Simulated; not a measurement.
# The cost of calculations on CH3MgO

CH3MgO has 6 atoms, and is taken here as neutral and with spin multiplicity 2. A run at the CCSD(T)/def2-TZVPP level (136 basis functions) finished in 77 s, on 2 threads of an Arm Neoverse V1. Every run below took under five minutes.

Neighbour distances: Mg–O 1.76 Å, Mg–C 2.04 Å, O–H 0.95 Å, C–H 1.09 Å. Single points, run with an electronic-structure code. Settings: def2-TZVPP (136 functions); unrestricted. Each one ran with 2 threads of an Arm Neoverse V1.

| Method | Energy (hartree) | Correlation energy (hartree) | Wall time | Notes |
| --- | --- | --- | --- | --- |
| PBE-D4 | −314.97272 | – | 2.3 s |  |
| r²SCAN-D4 | −315.14990 | – | 4.6 s |  |
| B3LYP-D4 | −315.26642 | – | 3.0 s |  |
| PBE0-D4 | −314.99780 | – | 2.8 s |  |
| ωB97M-V | −315.17597 | – | 10 s |  |
| CCSD(T) | −314.75971 | −0.63308 | 77 s | 3 frozen orbitals |

No ratio to PBE-D4 is drawn for the higher levels, because of different settings or searches for a lower state.

The CCSD(T) run was launched with `dft run in.yaml --threads 2 --pin off --events-out ev --progress --plain --max-ram 4352MiB`.

Times are wall-clock times, each measured once on a host shared with other jobs, which makes it rough. The program was a development build of December 2026, and later builds may differ in speed. Unless noted, its times include a search for a lower state from other starts. Results belong to these settings; their convergence is not shown here.
